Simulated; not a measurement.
# What BLYP and CCSD(T) cost for C2H7BFGa

C2H7BFGa (SMILES FBC[CH2][GaH2]) has 12 atoms, and is taken here as neutral and with spin multiplicity 1. A run at the CCSD(T)/def2-TZVPP level (270 basis functions) took 1.7 min, on 4 threads of an AMD EPYC 9R45 (Zen 5). Every run below took under five minutes.

Neighbour distances include: Ga–C 1.99 Å, B–F 1.32 Å, C–C 1.54 Å, B–C 1.55 Å. Single points, run with an electronic-structure code. Each one ran with 4 threads of an AMD EPYC 9R45 (Zen 5).

| Method | Basis | Energy (hartree) | Correlation energy (hartree) | HOMO–LUMO gap (eV) | Dipole (D) | Wall time | Notes |
| --- | --- | --- | --- | --- | --- | --- | --- |
| BLYP-D4 | def2-TZVPP (270 functions) | −2130.09551 | – | 4.41 | – | 1.1 s |  |
| revPBE-D4 | def2-TZVPP (270 functions) | −2129.89681 | – | 4.48 | – | 1.0 s |  |
| B97M-V | def2-TZVPP (270 functions) | −2129.69570 | – | 4.97 | – | 3.9 s |  |
| r²SCAN-D4 | def2-TZVPP (270 functions) | −2129.96366 | – | 5.03 | 1.38 | 2.1 s | also forces |
| HSE06-D4 | def2-TZVPP (270 functions) | −2129.59073 | – | 5.77 | – | 1.8 s |  |
| PBE0-D4 | def2-TZVPP (270 functions) | −2129.60311 | – | 6.53 | – | 1.6 s |  |
| r²SCANh-D4 | def2-TZVPP (270 functions) | −2129.94497 | – | 5.79 | – | 2.4 s |  |
| B2PLYP | def2-TZVPP (270 functions) | −2129.55893 | – | – | – | 2.9 s | 13 frozen orbitals |
| MP2 | def2-QZVPP (527 functions) | −2128.57843 | −1.23242 | – | – | 13 s | 13 frozen orbitals |
| RPA@PBE | def2-TZVPP (270 functions) | −2128.74215 | −1.51884 | – | – | 2.8 s | 13 frozen orbitals |
| CCSD(T) | def2-TZVPP (270 functions) | −2128.29971 | −1.00348 | – | – | 1.7 min | 13 frozen orbitals |

On like hardware and at like settings, B2PLYP/def2-TZVPP took about 2.6 times as long as BLYP-D4/def2-TZVPP, RPA@PBE/def2-TZVPP about 2.6 times and CCSD(T)/def2-TZVPP about 95 times. No ratio to BLYP-D4/def2-TZVPP is drawn for r²SCAN-D4/def2-TZVPP or MP2/def2-QZVPP, since the runs differ in settings.

The CCSD(T)/def2-TZVPP run was launched with `dft run in.yaml --threads 4 --pin off --events-out ev --progress --plain --max-ram 10444MiB`.

Times are wall-clock times, each measured once on a shared host, where other jobs can slow it. The times of the program are those of a development build of December 2026. Unless noted, its times include a search for a lower state from other starts. The results hold for the settings shown, and need not be converged.
